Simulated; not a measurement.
# Timings for Pb32S31: PBEsol and HSE06

The system is a supercell of composition Pb32S31 with a charge of +2 per cell. A run at the HSE06 level (63 atoms, 1×1×1 shifted k mesh) took 56 s, on one NVIDIA H100 GPU and 4 threads of an AMD EPYC 7R13 (Zen 3). Every run below took under a minute.

Cell: 63 atoms, edges of 11.800 Å, angles of 90°, 26.08 Å³ per atom. Single point with forces, populations, fields on a grid and analysis of states, computed with an electronic-structure code. Settings: plane waves to 420 eV with PAW; a 1×1×1 shifted k mesh; no spin polarisation; symmetry off. HSE06 took 56 s on one NVIDIA H100 GPU and 4 threads of an AMD EPYC 7R13 (Zen 3). Result: gap 1.21 eV, largest force 0.062 eV/Å.

Starting cell: 63 atoms, edges of 11.800 Å, angles of 90°, 26.08 Å³ per atom. Its atoms' positions may differ from those above. Relaxation of the atoms, run with an electronic-structure code. Further output: populations. Settings: plane waves to 420 eV with PAW; a 1×1×1 shifted k mesh; no spin polarisation; symmetry off. PBEsol took 4.0 s on one NVIDIA GB200 GPU and 8 threads of an Arm Neoverse V2. Result: gap 0.74 eV.

The HSE06 run was launched with `dft run in.yaml --threads 4 --pin off --max-ram 38950MiB --runs-dir r --events-out ev --progress --plain --backend cuda --devices 0, --max-vram 37GiB`.

Each time is the wall time of a single run on a shared host, where other jobs can slow it. Other jobs may have used the GPU too. The program was a development build of December 2026, and later builds may differ in speed. Gaps lie between the cell's highest filled and lowest empty level on the k mesh. The results hold for the settings shown, and need not be converged.
